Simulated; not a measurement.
# Timings for Cu2ZnSiS4: PBE, HSE06 and more

The system is a crystal of composition Cu2ZnSiS4. A run at the HSE06 level (16 atoms, 4×2×2 k mesh) needed 2.7 min, on one NVIDIA H100 GPU and 2 threads of an AMD EPYC 7R13 (Zen 3).

Cell: 16 atoms, space group Pc, edges of 6.112, 6.369 and 9.574 Å, angles of 90°, 129.6° and 90°, 17.94 Å³ per atom. Single points with forces, stress and bands on a path, computed with an electronic-structure code. Settings: no spin polarisation. Each run used one NVIDIA H100 GPU and 2 threads of an AMD EPYC 7R13 (Zen 3).
- PBE (plane waves to 420 eV with PAW; 6×4×4 mesh): 15 s; gap 1.69 eV, pressure 2.3 GPa, largest force 0.139 eV/Å
- r²SCAN (plane waves to 500 eV with PAW; 6×4×4 mesh; also fields on a grid): 35 s; gap 2.13 eV, pressure 0.0 GPa, largest force 0.002 eV/Å
- HSE06 (plane waves to 420 eV with PAW; 4×2×2 mesh): 2.7 min; gap 3.06 eV, pressure 1.5 GPa, largest force 0.321 eV/Å
- PBE0 (plane waves to 420 eV with PAW; 4×2×2 mesh): 2.1 min; gap 3.77 eV, pressure 1.3 GPa, largest force 0.329 eV/Å

No ratio to PBE is drawn for r²SCAN, HSE06 or PBE0, since the runs differ in settings.

Starting cell: 16 atoms, space group Pc, edges of 6.160, 6.429 and 9.657 Å, angles of 90°, 129.6° and 90°, 18.41 Å³ per atom. Relaxation of cell and atoms, computed with an electronic-structure code. Further output: fields on a grid. Settings: plane waves to 500 eV with PAW; a 6×4×4 k mesh; no spin polarisation. r²SCAN took 2.2 min on one NVIDIA H100 GPU and 2 threads of an AMD EPYC 7R13 (Zen 3). Result: relaxed volume 17.94 Å³/atom, gap 2.13 eV.

Each time is the wall time of a single run on a shared host, where other jobs can slow it. Other jobs may have used the GPU too. The program was a development build of December 2026, and later builds may differ in speed. Gaps are read on the k mesh, which can miss the band edges. Results belong to these settings; their convergence is not shown here.
